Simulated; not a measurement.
# What r²SCAN and CCSD(T) cost for C2H5GeNOSi

C2H5GeNOSi (SMILES N#C[SiH2][GeH2][CH]=O) has 11 atoms, and is taken here as neutral and with spin multiplicity 1. A run at the CCSD(T)/def2-SVP level (131 basis functions) needed 11 s, on 2 threads of an Intel Xeon 6975P-C (Granite Rapids).

Neighbour distances include: Ge–Si 2.38 Å, Ge–C 2.01 Å, Si–C 1.86 Å, C–O 1.20 Å. Single points, computed with an electronic-structure code. Each one ran with 2 threads of an Intel Xeon 6975P-C (Granite Rapids).

| Method | Basis | Energy (hartree) | Correlation energy (hartree) | HOMO–LUMO gap (eV) | Dipole (D) | Wall time | Notes |
| --- | --- | --- | --- | --- | --- | --- | --- |
| PBE0 | def2-SVPD (185 functions) | −2574.53528 | – | 5.36 | 3.31 | 4.8 s | also forces |
| MP2 | def2-TZVPP (284 functions) | −2573.42482 | −1.09634 | – | – | 7.5 s | 18 frozen orbitals |
| CCSD(T) | def2-SVP (131 functions) | −2572.69649 | −0.98333 | – | – | 11 s | 18 frozen orbitals |

No ratio to PBE0/def2-SVPD is drawn for MP2/def2-TZVPP or CCSD(T)/def2-SVP, since the runs differ in settings.

Another geometry was used too. Neighbour distances include: Ge–Si 2.36 Å, Ge–C 2.00 Å, Si–C 1.87 Å, C–O 1.20 Å. Single point, run with an electronic-structure code. Settings: def2-SVP (131 functions); no search from other starts. r²SCAN-D4 took 1.3 s on 2 threads of an Intel Xeon 6975P-C (Granite Rapids). Result: energy −2574.99149 hartree, HOMO–LUMO gap 3.34 eV.

The CCSD(T)/def2-SVP run was launched with `dft run input.yaml --threads 2 --pin off --max-ram 5220MiB --events-out events.jsonl --progress --plain --runs-dir runs`.

Times are wall-clock times, each measured once on a host shared with other jobs, which makes it rough. The times of the program are those of a development build of December 2026. Unless noted, its times include a search for a lower state from other starts. Results belong to these settings; their convergence is not shown here.
